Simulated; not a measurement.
What PBE and RPA@PBE cost for B2Ge

B2Ge has 3 atoms, and is taken here as neutral and with spin multiplicity 3, which need not be its ground state. A run at the RPA@PBE/cc-pVTZ level (103 basis functions) needed 10 s, on one NVIDIA H100 GPU and 2 threads of an AMD EPYC 7R13 (Zen 3).

Neighbour distances: B–Ge 2.00 Å, B–B 1.51 Å. Single points, run with an electronic-structure code. Settings: cc-pVTZ (103 functions); unrestricted.

Method   Energy (hartree)  Correlation energy (hartree)  Wall time  Hardware                                            Notes
PBE      −2126.15329       –                             10 s       1 × NVIDIA H100 + 2 threads, AMD EPYC 7R13 (Zen 3)
r²SCAN   −2126.50405       –                             7.0 s      1 × NVIDIA H100 + 2 threads, AMD EPYC 7R13 (Zen 3)
HF       −2124.58520       –                             16 s       1 thread, AMD EPYC 7R13 (Zen 3)
B3LYP    −2126.58965       –                             6.0 s      1 × NVIDIA H100 + 2 threads, AMD EPYC 7R13 (Zen 3)
PBE0     −2126.20666       –                             8.5 s      1 × NVIDIA H100 + 2 threads, AMD EPYC 7R13 (Zen 3)
ωB97M-V  −2126.39941       –                             8.0 s      1 × NVIDIA H100 + 2 threads, AMD EPYC 7R13 (Zen 3)
B2PLYP   −2126.07490       –                             8.0 s      1 × NVIDIA H100 + 2 threads, AMD EPYC 7R13 (Zen 3)  16 frozen orbitals
RPA@PBE  −2124.99773       −0.45976                      10 s       1 × NVIDIA H100 + 2 threads, AMD EPYC 7R13 (Zen 3)  16 frozen orbitals

No ratio to PBE is drawn for the higher levels, because of searches for a lower state. ⟨S²⟩ of the unrestricted determinant reaches 2.56, against 2.00 for a pure spin state.

The RPA@PBE run was launched with:
    dft run in.yaml --threads 2 --pin off --events-out ev --progress --plain --max-ram 24576MiB --backend cuda --devices 0, --max-vram 18GiB

Times are wall-clock times, each measured once on a host shared with other jobs, which makes it rough. Other jobs may have used the GPU too. The times of the program are those of a development build of December 2026. Unless noted, its times include a search for a lower state from other starts. Results belong to these settings; their convergence is not shown here.
